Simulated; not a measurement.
# What r²SCAN and CCSD(T) cost for NbCl3F2

NbCl3F2 (SMILES [F][Nb]([F])([Cl])([Cl])[Cl]) has 6 atoms, and is taken here as neutral and with spin multiplicity 3, which need not be its ground state. A run at the CCSD(T)/def2-SVP level (113 basis functions) took 2.1 min, on 2 threads of an Arm Neoverse V2. Every run below took under five minutes.

Neighbour distances: Nb–Cl 2.32 to 2.59 Å, Nb–F 1.84 Å. Single points, computed with an electronic-structure code. Settings: unrestricted; core potential. Each one ran with 2 threads of an Arm Neoverse V2.

| Method | Basis | Energy (hartree) | Correlation energy (hartree) | Wall time | Notes |
| --- | --- | --- | --- | --- | --- |
| MP2 | def2-TZVPP (244 functions) | −1635.57696 | −1.47511 | 77 s | 17 frozen orbitals |
| CCSD(T) | def2-SVP (113 functions) | −1634.46326 | −1.10767 | 2.1 min | 17 frozen orbitals |

No cost ratio is given, since the runs differ in settings.

Another geometry was used too. Neighbour distances: Nb–Cl 2.25 to 2.55 Å, Nb–F 1.77 Å. Single point, computed with an electronic-structure code. Settings: def2-SVP (113 functions); unrestricted; no search from other starts; core potential. r²SCAN-D4 took 6.0 s on 2 threads of an Arm Neoverse V2. Result: energy −1636.72842 hartree.

The CCSD(T)/def2-SVP run was launched with `dft run input.yaml --threads 2 --pin off --max-ram 5220MiB --events-out events.jsonl --progress --plain --runs-dir runs`.

Each time is the wall time of a single run on a shared host, where other jobs can slow it. The program was a development build of December 2026, and later builds may differ in speed. Unless noted, its times include a search for a lower state from other starts. The results hold for the settings shown, and need not be converged.
